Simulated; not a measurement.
# BaSrBr4 at 2 levels of theory: results, times and hardware

The system is a crystal of composition BaSrBr4. A relaxation of cell and atoms at the r²SCAN+rVV10 level (6 atoms, 4×4×4 k mesh) finished in 63 s, on 2 threads of an Arm Neoverse V2.

Starting cell: 6 atoms, space group I-4, edges of 6.456 Å, angles of 108.2°, 108.2° and 112.1°, 34.46 Å³ per atom. Relaxation of cell and atoms, run with an electronic-structure code. Further output: fields on a grid. Settings: plane waves to 500 eV with PAW; a 4×4×4 k mesh; no spin polarisation. r²SCAN+rVV10 took 63 s on 2 threads of an Arm Neoverse V2. Result: relaxed volume 34.75 Å³/atom, gap 3.47 eV.

Starting cell: 6 atoms, space group P1, edges of 6.470, 6.534 and 6.539 Å, angles of 107.8°, 108.6° and 112°, 35.43 Å³ per atom. Relaxation of cell and atoms, run with an electronic-structure code. Settings: plane waves to 420 eV with PAW; a 4×4×4 k mesh; no spin polarisation. PBEsol took 6.2 min on 2 threads of an Arm Neoverse V1. Result: relaxed volume 34.47 Å³/atom, gap 4.31 eV.

The r²SCAN+rVV10 run was launched with `dft run input.yaml --threads 2 --pin off --max-ram 2211MiB --backend cpu --events-out ev --progress --plain --runs-dir out`.

Each time is the wall time of a single run on a host shared with other jobs, which makes it rough. The times of the program are those of a development build of December 2026. Gaps are read on the k mesh, which can miss the band edges. The results hold for the settings shown, and need not be converged.
